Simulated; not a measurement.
# Timings for C3H10AlO: PBE, CCSD(T) and more

C3H10AlO has 15 atoms, and is taken here as neutral and with spin multiplicity 2. A run at the CCSD(T)/def2-SVP level (124 basis functions) finished in 20 s, on 8 threads of an Arm Neoverse V2. Every run below took under a minute.

Neighbour distances: Al–O 2.07 Å, Al–C 1.96 to 1.98 Å, O–H 0.97 Å, C–H 1.10 to 1.11 Å. Single points, computed with an electronic-structure code. Settings: def2-SVP (124 functions); unrestricted. Hardware for each run: 8 threads of an Arm Neoverse V2.

| Method | Energy (hartree) | Correlation energy (hartree) | Wall time | Notes |
| --- | --- | --- | --- | --- |
| PBE | −437.33718 | – | 1.0 s |  |
| SVWN5 | −434.97575 | – | 0.58 s |  |
| r²SCAN | −437.60144 | – | 2.4 s |  |
| HF | −435.97810 | – | 0.56 s |  |
| B3LYP | −437.76846 | – | 1.4 s |  |
| PBE0-D4 | −437.40512 | – | 1.4 s |  |
| ωB97M-V | −437.61221 | – | 4.8 s |  |
| B2PLYP | −437.40088 | – | 1.6 s | 9 frozen orbitals |
| MP2 | −436.65691 | −0.67881 | 0.64 s | 9 frozen orbitals |
| RPA@PBE | −437.09204 | −1.14889 | 2.4 s | 9 frozen orbitals |
| CCSD(T) | −436.74179 | −0.76369 | 20 s | 9 frozen orbitals |

No ratio to PBE is drawn for the higher levels, because of different settings or searches for a lower state. MP2 gives 89 % of the correlation energy of CCSD(T).

The CCSD(T) run was launched with `dft run job.yaml --threads 8 --pin off --max-ram 17400MiB --events-out events.jsonl --progress --plain --runs-dir runs`.

Times are wall-clock times, each measured once on a host shared with other jobs, which makes it rough. The program was a development build of December 2026, and later builds may differ in speed. Unless noted, its times include a search for a lower state from other starts. Results belong to these settings; their convergence is not shown here.
